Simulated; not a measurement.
# What r²SCAN and CCSD(T) cost for C6H8Cl2

C6H8Cl2 (SMILES CCC=C(Cl)C=CCl) has 16 atoms, and is taken here as neutral and with spin multiplicity 1. A run at the CCSD(T)/def2-SVP level (160 basis functions) finished in 46 s, on 4 threads of an Arm Neoverse V2. Every run below took under a minute.

Neighbour distances: C–Cl 1.73 to 1.76 Å, C–C 1.35 to 1.54 Å, C–H 1.10 to 1.11 Å. Single points, run with an electronic-structure code. Each one ran with 4 threads of an Arm Neoverse V2.

| Method | Basis | Energy (hartree) | Correlation energy (hartree) | Wall time | Notes |
| --- | --- | --- | --- | --- | --- |
| MP2 | def2-TZVPP (382 functions) | −1152.30138 | −1.36998 | 13 s | 16 frozen orbitals |
| CCSD(T) | def2-SVP (160 functions) | −1151.56719 | −1.20646 | 46 s | 16 frozen orbitals |

No ratio is drawn from the two times, since the runs differ in settings.

Another geometry was used too. Neighbour distances: C–Cl 1.71 to 1.73 Å, C–C 1.33 to 1.52 Å, C–H 1.08 to 1.10 Å. Single point, run with an electronic-structure code. Settings: def2-SVP (160 functions); no search from other starts. r²SCAN-D4 took 2.0 s on 4 threads of an Arm Neoverse V2. Result: energy −1153.15675 hartree.

The CCSD(T)/def2-SVP run was launched with `dft run input.yaml --threads 4 --pin off --max-ram 7830MiB --events-out events.jsonl --progress --plain --runs-dir runs`.

Times are wall-clock times, each measured once on a shared host, where other jobs can slow it. The times of the program are those of a development build of December 2026. Unless noted, its times include a search for a lower state from other starts. Results belong to these settings; their convergence is not shown here.
